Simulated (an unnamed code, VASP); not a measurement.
The cost of calculations on Mg13Zn3S16

The system is a periodic cell of composition Mg13Zn3S16. A run at the HSE06 level (64 atoms, 1×1×1 k mesh) took 9.1 min in VASP, with 4 MPI ranks on an Intel Xeon Platinum 8488C (Sapphire Rapids).

Cell: 64 atoms, space group P1, edges of 11.192 Å, angles of 90°, 21.91 Å³ per atom. Single points with forces, stress and fields on a grid, run with VASP 6.6.1. Settings: no spin polarisation.

Method  Basis                    k mesh         Gap (eV)  Pressure (GPa)  Largest force (eV/Å)  Wall time  Hardware                                                  Notes
PBEsol  PAW (Mg, S, Zn), 500 eV  1×1×1 shifted  3.72      −0.1            0.027                 5.1 min    1 MPI rank, Intel Xeon 6975P-C (Granite Rapids)           symmetry off
HSE06   PAW (Mg, S, Zn), 520 eV  1×1×1          4.25      0.7             0.249                 9.1 min    4 MPI ranks, Intel Xeon Platinum 8488C (Sapphire Rapids)  PRECFOCK = Fast

No ratio is drawn from the two times, since the runs differ in hardware and settings. The time of HSE06 includes a first step with PBE, which took 2.0 min.

The cell is the same as above. Single point with forces, populations and analysis of states, computed with the unnamed code. Settings: plane waves to 420 eV with PAW; a 1×1×1 k mesh; no spin polarisation. HSE06 result: gap 4.26 eV, largest force 0.231 eV/Å.

Each step of the HSE06 (VASP) run was launched with:
    mpirun -np 4 vasp_gam > vasp.out

Times are wall-clock times, each measured once on a shared host, where other jobs can slow it. Gaps are read on the k mesh, which can miss the band edges. The results hold for the settings shown, and need not be converged.
